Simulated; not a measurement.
C4H11Cl3GaN: results and run times by method

C4H11Cl3GaN has 20 atoms, and is taken here as neutral and with spin multiplicity 1. A run at the CCSD(T)/def2-TZVP level (380 basis functions) finished in 35 s, on one NVIDIA H100 GPU and 2 threads of an AMD EPYC 7R13 (Zen 3), building on an earlier run. Every run below took under a minute.

Neighbour distances include: Ga–Cl 2.18 to 2.19 Å, Ga–N 2.09 Å, C–N 1.51 Å, C–C 1.53 to 1.54 Å. Single points, computed with an electronic-structure code. Settings: def2-TZVP (380 functions); no search from other starts; started from an earlier run. Hardware for each run: one NVIDIA H100 GPU and 2 threads of an AMD EPYC 7R13 (Zen 3).

Method     Energy (hartree)  Correlation energy (hartree)  HOMO–LUMO gap (eV)  Dipole (D)  Wall time  Notes
LDA        −3510.16097       –                             5.35                –           3.0 s
PBE-D4     −3518.46669       –                             5.51                6.99        2.5 s      also forces
r²SCAN-D4  −3519.37902       –                             6.23                –           2.8 s
HSE06-D4   −3518.61610       –                             7.12                7.15        7.5 s      also forces
PBE0-D4    −3518.65376       –                             7.89                –           3.3 s
ωB97M-V    −3519.31822       –                             11.86               –           6.0 s
RPA@PBE    −3517.03404       −2.73032                      –                   –           6.0 s      29 frozen orbitals
CCSD(T)    −3516.26854       −1.84952                      –                   –           35 s       29 frozen orbitals

No ratio to PBE-D4 is drawn for the higher levels, because of different settings or a start from an earlier run.

The CCSD(T) run was launched with:
    dft run in.yaml --threads 2 --pin off --events-out ev --progress --plain --max-ram 32768MiB --backend cuda --devices 0, --max-vram 18GiB

Each time is the wall time of a single run on a host shared with other jobs, which makes it rough. Other jobs may have used the GPU too. The times of the program are those of a development build of December 2026. Results belong to these settings; their convergence is not shown here.
